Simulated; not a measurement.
# The cost of calculations on CH7SeSn

CH7SeSn (SMILES [CH3][SnH2][SeH2+]) has 10 atoms, and is taken here with a charge of +1 and with spin multiplicity 3, which need not be its ground state. A run at the PBE0/def2-TZVPD level (213 basis functions) finished in 55 s, on 2 threads of an Intel Xeon at 2.7 GHz. Every run below took under a minute.

Neighbour distances include: Sn–Se 2.81 Å, Sn–C 2.14 Å, Sn–H 1.71 Å, Se–H 1.48 Å. Single point, computed with an electronic-structure code. Settings: def2-TZVPD (213 functions); unrestricted; core potential. PBE0 took 55 s on 2 threads of an Intel Xeon at 2.7 GHz. Result: energy −2657.38193 hartree.

Another geometry was used too. Neighbour distances include: Sn–Se 2.76 Å, Sn–C 2.17 Å, Sn–H 1.69 to 1.70 Å, Se–H 1.44 Å. Single point, run with an electronic-structure code. Settings: def2-SVP (107 functions); unrestricted; no search from other starts; core potential. r²SCAN-D4 took 5.4 s on 2 threads of an Intel Xeon at 2.7 GHz. Result: energy −2657.40715 hartree.

The PBE0/def2-TZVPD run was launched with `dft run input.yaml --threads 2 --pin off --max-ram 4350MiB --events-out events.jsonl --progress --plain --runs-dir runs`.

Times are wall-clock times, each measured once on a shared host, where other jobs can slow it. The program was a development build of December 2026, and later builds may differ in speed. Unless noted, its times include a search for a lower state from other starts. The results hold for the settings shown, and need not be converged.
